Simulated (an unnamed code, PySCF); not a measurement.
# How long does PBE0 take for C3H4FNO?

C3H4FNO (SMILES COC(F)C#N) has 10 atoms, and is taken here as neutral and with spin multiplicity 1. A TDDFT calculation at the PBE0/def2-SVPD level (158 basis functions) took 15 s in PySCF, on 1 thread of an Arm Neoverse V2.

Neighbour distances include: C–F 1.39 Å, C–O 1.37 to 1.42 Å, C–N 1.14 Å, C–C 1.46 Å. Single points, run with the unnamed code. Hardware for each run: 2 threads of an Arm Neoverse V1.
- r²SCAN-D4 (def2-SVP, 104 functions; no search from other starts): energy −346.05102 hartree
- HF (STO-3G, 34 functions): energy −340.12348 hartree

Another geometry was used too. Neighbour distances include: C–F 1.37 Å, C–O 1.36 to 1.41 Å, C–N 1.15 Å, C–C 1.48 Å. TDDFT calculation with polarisability, run with PySCF 2.14.0 (with in-house routines). Settings: def2-SVPD (158 functions); density fitting. PBE0 (6 singlets) took 15 s on 1 thread of an Arm Neoverse V2. Result: lowest singlet excitation 7.49 eV, HOMO–LUMO gap 9.03 eV.

The r²SCAN-D4/def2-SVP run was launched with `dft run input.yaml --threads 2 --pin off --max-ram 4350MiB --events-out events.jsonl --progress --plain --runs-dir runs`.

Each time is the wall time of a single run on a shared host, where other jobs can slow it. Results belong to these settings; their convergence is not shown here.
